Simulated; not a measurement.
# What PBE and r²SCAN cost for Ru4Al3

The system is a crystal of composition Ru4Al3. A run at the r²SCAN level (7 atoms, 12×12×12 k mesh) needed 1.8 min, on 1 thread of an Arm Neoverse V2. Every run below took under five minutes.

Cell: 7 atoms, space group R-3m, edges of 6.701 Å, angles of 36.7°, 13.73 Å³ per atom. Single points with forces and stress, computed with an electronic-structure code. Settings: a 12×12×12 k mesh; no spin polarisation. Each one ran with 1 thread of an Arm Neoverse V2.
- PBE (plane waves to 420 eV with PAW; also bands on a path, DOS, Bader charges, populations and fields on a grid): 3.2 min; no gap, pressure 0.0 GPa, largest force 0.002 eV/Å
- r²SCAN (plane waves to 500 eV with PAW): 1.8 min; no gap, pressure −4.8 GPa, largest force 0.137 eV/Å

No ratio is drawn from the two times, since the runs differ in settings.

The r²SCAN run was launched with `dft run input.yaml --threads 1 --pin off --max-ram 2560MiB --backend cpu --events-out ev --progress --plain --runs-dir out`.

Times are wall-clock times, each measured once on a shared host, where other jobs can slow it. The times of the program are those of a development build of December 2026. The results hold for the settings shown, and need not be converged.
